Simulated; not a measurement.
# How long does r²SCAN take for GaGeH2SF?

GaGeH2SF (SMILES [F][GaH][S]#[GeH]) has 6 atoms, and is taken here as neutral and with spin multiplicity 1. A run at the r²SCAN-D4/def2-SVP level (106 basis functions) needed 2.9 s, on 2 threads of an AMD EPYC 7R43 (Zen 3). Every run below took under ten seconds.

Neighbour distances include: Ge–S 2.22 Å, Ga–S 2.24 Å, Ga–F 1.75 Å, Ge–H 1.67 Å. Single points, computed with an electronic-structure code. Each one ran with 2 threads of an AMD EPYC 7R43 (Zen 3).

| Method | Basis | Energy (hartree) | HOMO–LUMO gap (eV) | Wall time | Notes |
| --- | --- | --- | --- | --- | --- |
| r²SCAN-D4 | def2-SVP (106 functions) | −4500.37717 | 2.84 | 2.9 s | no search from other starts |
| HF | STO-3G (52 functions) | −4445.00736 | – | 0.93 s |  |

No ratio is drawn from the two times, since the runs differ in settings.

The r²SCAN-D4/def2-SVP run was launched with `dft run input.yaml --threads 2 --pin off --max-ram 4350MiB --events-out events.jsonl --progress --plain --runs-dir runs`.

Times are wall-clock times, each measured once on a shared host, where other jobs can slow it. The program was a development build of December 2026, and later builds may differ in speed. Unless noted, its times include a search for a lower state from other starts. Results belong to these settings; their convergence is not shown here.
